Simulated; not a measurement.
# C4H6Li: results and run times by method

C4H6Li has 11 atoms, and is taken here with a charge of +1 and with spin multiplicity 1. A run at the r²SCAN-D4/def2-SVP level (95 basis functions) took 1.4 s, on 2 threads of an Arm Neoverse V2. Every run below took under ten seconds.

Neighbour distances: C–C 1.30 to 1.50 Å, Li–C 2.19 to 2.35 Å, C–H 1.09 Å. Single points, computed with an electronic-structure code. Each run used 2 threads of an Arm Neoverse V2.

| Method | Basis | Energy (hartree) | Wall time | Notes |
| --- | --- | --- | --- | --- |
| r²SCAN-D4 | def2-SVP (95 functions) | −163.06807 | 1.4 s | no search from other starts |
| HF | STO-3G (31 functions) | −160.21566 | 0.10 s |  |

No ratio is drawn from the two times, since the runs differ in settings.

The r²SCAN-D4/def2-SVP run was launched with `dft run input.yaml --threads 2 --pin off --max-ram 4350MiB --events-out events.jsonl --progress --plain --runs-dir runs`.

Each time is the wall time of a single run on a host shared with other jobs, which makes it rough. The program was a development build of December 2026, and later builds may differ in speed. Unless noted, its times include a search for a lower state from other starts. Results belong to these settings; their convergence is not shown here.
